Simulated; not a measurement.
# In4Sb5H16: results and run times by method

In4Sb5H16 has 25 atoms, and is taken here as neutral and with spin multiplicity 2. A run at the PBE0-D4/def2-TZVP level (546 basis functions) needed 25 s, on one NVIDIA H100 GPU and 2 threads of an AMD EPYC 7R13 (Zen 3). Every run below took under a minute.

Neighbour distances: In–Sb 2.85 to 2.94 Å, Sb–H 1.70 Å, In–H 1.71 to 1.72 Å. Single points, run with an electronic-structure code. Settings: unrestricted; no search from other starts. Each run used one NVIDIA H100 GPU and 2 threads of an AMD EPYC 7R13 (Zen 3).

| Method | Basis | Energy (hartree) | Wall time | Notes |
| --- | --- | --- | --- | --- |
| PBE-D4 | def2-TZVP (546 functions) | −1971.40652 | 18 s | density fitting; core potential; started from an earlier run |
| B3LYP | STO-3G (259 functions) | −54016.41311 | 18 s |  |
| PBE0-D4 | def2-TZVP (546 functions) | −1971.47208 | 25 s | density fitting; core potential |
| ωB97X-V | def2-TZVP (546 functions) | −1971.22736 | 35 s | density fitting; core potential; started from an earlier run |

No ratio to PBE-D4/def2-TZVP is drawn for B3LYP/STO-3G, PBE0-D4/def2-TZVP or ωB97X-V/def2-TZVP, because of different settings or a start from an earlier run.

The PBE0-D4/def2-TZVP run was launched with `dft run in.yaml --threads 2 --pin off --events-out ev --progress --plain --max-ram 32768MiB --backend cuda --devices 0, --max-vram 18GiB`.

Times are wall-clock times, each measured once on a shared host, where other jobs can slow it. Other jobs may have used the GPU too. The program was a development build of December 2026, and later builds may differ in speed. Results belong to these settings; their convergence is not shown here.
